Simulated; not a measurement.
# ZrH2Cl2 at 10 levels of theory: results, times and hardware

ZrH2Cl2 has 5 atoms, and is taken here as neutral and with spin multiplicity 1. A run at the CCSD(T)/def2-TZVPD level (150 basis functions) needed 13 s, on 4 threads of an Arm Neoverse V2, building on an earlier run. Every run below took under a minute.

Neighbour distances: Zr–Cl 2.32 Å, Zr–H 1.85 Å. Single points, computed with an electronic-structure code. Settings: no search from other starts. Hardware for each run: 4 threads of an Arm Neoverse V2.

| Method | Basis | Energy (hartree) | Correlation energy (hartree) | HOMO–LUMO gap (eV) | Wall time | Notes |
| --- | --- | --- | --- | --- | --- | --- |
| LDA | def2-TZVP (126 functions) | −965.69036 | – | 3.49 | 0.45 s | core potential; started from an earlier run |
| PBE-D4 | def2-TZVP (126 functions) | −968.43919 | – | 3.75 | 0.80 s | core potential; started from an earlier run |
| r²SCAN-D4 | def2-TZVP (126 functions) | −968.76788 | – | 4.31 | 1.8 s | core potential; started from an earlier run |
| HF | STO-3G (47 functions) | −4413.75320 | – | 14.45 | 0.20 s |  |
| B3LYP-D4 | def2-TZVP (126 functions) | −968.86439 | – | 5.59 | 1.0 s | core potential; started from an earlier run |
| HSE06-D4 | def2-TZVP (126 functions) | −968.47068 | – | 5.26 | 1.1 s | core potential; started from an earlier run |
| r²SCAN0-D4 | def2-TZVP (126 functions) | −968.72097 | – | 6.40 | 2.0 s | core potential; started from an earlier run |
| MP2 | def2-TZVP (126 functions) | −967.52809 | −0.67209 | – | 0.60 s | 10 frozen orbitals; core potential; started from an earlier run |
| RPA@PBE | def2-TZVP (126 functions) | −967.89269 | −1.09168 | – | 1.4 s | 10 frozen orbitals; core potential; started from an earlier run |
| CCSD(T) | def2-TZVPD (150 functions) | −967.60637 | −0.74905 | – | 13 s | 10 frozen orbitals; core potential; started from an earlier run |

No ratio to PBE-D4/def2-TZVP is drawn for the higher levels, because of different settings or a start from an earlier run.

The CCSD(T)/def2-TZVPD run was launched with `dft run in.yaml --threads 4 --pin off --events-out ev --progress --plain --max-ram 3916MiB`.

Times are wall-clock times, each measured once on a host shared with other jobs, which makes it rough. The times of the program are those of a development build of December 2026. The results hold for the settings shown, and need not be converged.
